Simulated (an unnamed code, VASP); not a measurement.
Timings for BaGe2: PBE and r²SCAN

The system is a crystal of composition BaGe2. A run at the r²SCAN level (3 atoms, 5×5×4 k mesh) finished in 2.4 min in VASP, with 1 MPI rank on an Intel Xeon Platinum 8375C (Ice Lake).

Starting cell: 3 atoms, space group P6/mmm, edges of 4.509, 4.509 and 4.896 Å, angles of 90°, 90° and 120°, 28.73 Å³ per atom. Relaxation of cell and atoms, run with the unnamed code. Settings: plane waves to 420 eV with PAW; a 12×12×8 k mesh; no spin polarisation; PBE. Result: relaxed volume 28.93 Å³/atom, no gap.

Another cell: 3 atoms, space group P6/mmm, edges of 4.494, 4.494 and 4.944 Å, angles of 90°, 90° and 60°, 28.82 Å³ per atom. Single point with forces and stress, computed with VASP 6.6.1. Settings: plane waves to 550 eV with PAW (Ba_sv, Ge_d); a 5×5×4 k mesh; no spin polarisation. r²SCAN took 2.4 min with 1 MPI rank on an Intel Xeon Platinum 8375C (Ice Lake). Result: no gap, pressure −0.3 GPa.

The time of r²SCAN includes a first step with PBE, which took 36 s.

Each step of the r²SCAN run was launched with:
    mpirun -np 1 vasp_std > vasp.out

Each time is the wall time of a single run on a shared host, where other jobs can slow it. The results hold for the settings shown, and need not be converged.
